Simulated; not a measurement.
What PBE and MP2 cost for C2H10Ga2O2

C2H10Ga2O2 has 16 atoms, and is taken here with a charge of +1 and with spin multiplicity 2. A run at the MP2/def2-QZVPP level (706 basis functions) took 8.3 min, on one NVIDIA H100 GPU and 2 threads of an AMD EPYC 7R13 (Zen 3).

Neighbour distances include: Ga–Ga 2.95 Å, Ga–O 1.97 Å, Ga–C 1.96 Å, Ga–H 1.57 Å. Single points, computed with an electronic-structure code. Settings: unrestricted. Hardware for each run: one NVIDIA H100 GPU and 2 threads of an AMD EPYC 7R13 (Zen 3).

Method     Basis                       Energy (hartree)  Correlation energy (hartree)  Wall time  Notes
PBE-D4     def2-TZVPP (360 functions)  −4081.42050       –                             4.4 s
r²SCAN-D4  def2-TZVPP (360 functions)  −4082.13633       –                             7.5 s
B3LYP-D4   def2-TZVPP (360 functions)  −4082.39458       –                             13 s
PBE0-D4    def2-TZVPP (360 functions)  −4081.50061       –                             12 s
ωB97M-V    def2-TZVPP (360 functions)  −4081.93079       –                             13 s
B2PLYP     def2-TZVPP (360 functions)  −4081.34949       –                             22 s       22 frozen orbitals
MP2        def2-TZVPP (360 functions)  −4078.95224       −1.28869                      24 s       22 frozen orbitals
MP2        def2-QZVPP (706 functions)  −4079.59784       −1.84230                      8.3 min    22 frozen orbitals

No ratio to PBE-D4/def2-TZVPP is drawn for the higher levels, because of different settings or searches for a lower state. A busy host probably lengthened the runs of ωB97M-V/def2-TZVPP and B2PLYP/def2-TZVPP.

The MP2/def2-QZVPP run was launched with:
    dft run in.yaml --threads 2 --pin off --events-out ev --progress --plain --max-ram 22528MiB --backend cuda --devices 0, --max-vram 18GiB

Times are wall-clock times, each measured once on a shared host, where other jobs can slow it. Other jobs may have used the GPU too. The program was a development build of December 2026, and later builds may differ in speed. Unless noted, its times include a search for a lower state from other starts. Results belong to these settings; their convergence is not shown here.
